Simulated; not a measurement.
ScZr31O63: results and run times by method

The system is a supercell of composition ScZr31O63 with a charge of −1 per cell. A run at the HSE06 level (95 atoms, 1×1×1 k mesh) finished in 69 s, on 8 threads of an AMD EPYC 9R45 (Zen 5), building on an earlier run. Every run below took under five minutes.

Cell: 95 atoms, edges of 10.241, 10.241 and 10.568 Å, angles of 90°, 11.67 Å³ per atom. Single points with forces, computed with an electronic-structure code. Settings: no spin polarisation. Hardware for each run: 8 threads of an AMD EPYC 9R45 (Zen 5).

Method  Basis                         k mesh         Gap (eV)  Largest force (eV/Å)  Wall time  Notes
PBE     PAW (an earlier set), 420 eV  2×2×2 shifted  1.21      0.058                 35 s       started from an earlier run; also populations and analysis of states
r²SCAN  PAW (an earlier set), 500 eV  1×1×1          1.49      0.101                 8.4 s
HSE06   PAW (an earlier set), 420 eV  1×1×1          2.11      0.226                 69 s       started from an earlier run; also populations and analysis of states

No ratio to PBE is drawn for r²SCAN or HSE06, since the runs differ in settings.

The HSE06 run was launched with:
    dft run input.yaml --threads 8 --pin off --max-ram 19783MiB --backend cpu --events-out ev --progress --plain --runs-dir out

Times are wall-clock times, each measured once on a shared host, where other jobs can slow it. The program was a development build of December 2026, and later builds may differ in speed. Gaps lie between the cell's highest filled and lowest empty level on the k mesh. The results hold for the settings shown, and need not be converged.
